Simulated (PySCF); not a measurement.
# How long does PBE0 take for CeH3O3?

CeH3O3 has 7 atoms, and is taken here as neutral and with spin multiplicity 1. A run at the PBE0 level (90 basis functions) needed 3.4 s in PySCF, on 2 threads of an Arm Neoverse V2, building on an earlier run. Every run below took under ten seconds.

Neighbour distances: Ce–O 2.16 Å, O–H 0.96 Å. Single points with forces, computed with PySCF 2.14.0. Settings: Ce lcecp-1-SVP with ECP47, O def2-SVP, H def2-SVP (90 functions); density fitting; one f electron in the core, outside the multiplicity; started from an earlier run. Each one ran with 2 threads of an Arm Neoverse V2.
- BLYP: 3.7 s; energy −259.64781 hartree, HOMO–LUMO gap 3.72 eV, dipole 1.64 D
- HF: 1.8 s; energy −258.12906 hartree, HOMO–LUMO gap 12.05 eV, dipole 2.38 D
- PBE0: 3.4 s; energy −259.46533 hartree, HOMO–LUMO gap 6.13 eV, dipole 1.86 D
- TPSSh: 4.9 s; energy −259.70575 hartree, HOMO–LUMO gap 5.01 eV, dipole 1.82 D

No ratio to BLYP is drawn for PBE0 or TPSSh, because of a start from an earlier run.

The PBE0 run was launched with `OMP_NUM_THREADS=2 python run.py`.

Each time is the wall time of a single run on a host shared with other jobs, which makes it rough. Results belong to these settings; their convergence is not shown here.
